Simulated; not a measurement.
CLi2Se: results and run times by method

CLi2Se has 4 atoms, and is taken here as neutral and with spin multiplicity 1. A run at the r²SCAN-D4/def2-SVP level (64 basis functions) finished in 3.9 s, on 1 thread of an Arm Neoverse V2. Every run below took under ten seconds.

Neighbour distances: C–Se 1.73 Å, Li–C 2.15 to 2.16 Å, Li–Li 2.30 Å. Single points, computed with an electronic-structure code. Each one ran with 1 thread of an Arm Neoverse V2.

Method     Basis                    Energy (hartree)  Wall time  Notes
r²SCAN-D4  def2-SVP (64 functions)  −2454.21235       3.9 s      no search from other starts
HF         STO-3G (33 functions)    −2425.47474       0.78 s

No cost ratio is given, since the runs differ in settings.

The r²SCAN-D4/def2-SVP run was launched with:
    dft run input.yaml --threads 1 --pin off --max-ram 2610MiB --events-out events.jsonl --progress --plain --runs-dir runs

Times are wall-clock times, each measured once on a shared host, where other jobs can slow it. The program was a development build of December 2026, and later builds may differ in speed. Unless noted, its times include a search for a lower state from other starts. Results belong to these settings; their convergence is not shown here.
